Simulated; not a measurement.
# C2H4NSi at 6 levels of theory: results, times and hardware

C2H4NSi has 8 atoms, and is taken here with a charge of −1 and with spin multiplicity 1. A run at the CCSD(T)/def2-TZVPPD level (227 basis functions) took 1.8 min, on 2 threads of an Arm Neoverse V2. Every run below took under five minutes.

Neighbour distances include: Si–C 1.88 Å, C–N 1.37 Å, C–C 1.22 Å, Si–H 1.54 Å. Single points, run with an electronic-structure code. Settings: def2-TZVPPD (227 functions). Each one ran with 2 threads of an Arm Neoverse V2.
- PBE-D4: 3.2 s; energy −422.54921 hartree
- r²SCAN-D4: 6.5 s; energy −422.75184 hartree
- B3LYP-D4: 3.7 s; energy −422.89685 hartree
- PBE0-D4: 4.0 s; energy −422.57900 hartree, HOMO–LUMO gap 3.02 eV
- ωB97M-V: 14 s; energy −422.78244 hartree
- CCSD(T) (8 frozen orbitals): 1.8 min; energy −422.13177 hartree, correlation energy −0.71404 hartree

At the same numerical settings on the same kind of machine, r²SCAN-D4 took about 2.1 times as long as PBE-D4, ωB97M-V about 4.3 times and CCSD(T) about 34 times. The highest filled level lies above zero in at least one run, where the extra charge is then held only by the finite basis.

The CCSD(T) run was launched with `dft run in.yaml --threads 2 --pin off --events-out ev --progress --plain --max-ram 4352MiB`.

Each time is the wall time of a single run on a shared host, where other jobs can slow it. The program was a development build of December 2026, and later builds may differ in speed. Unless noted, its times include a search for a lower state from other starts. The results hold for the settings shown, and need not be converged.
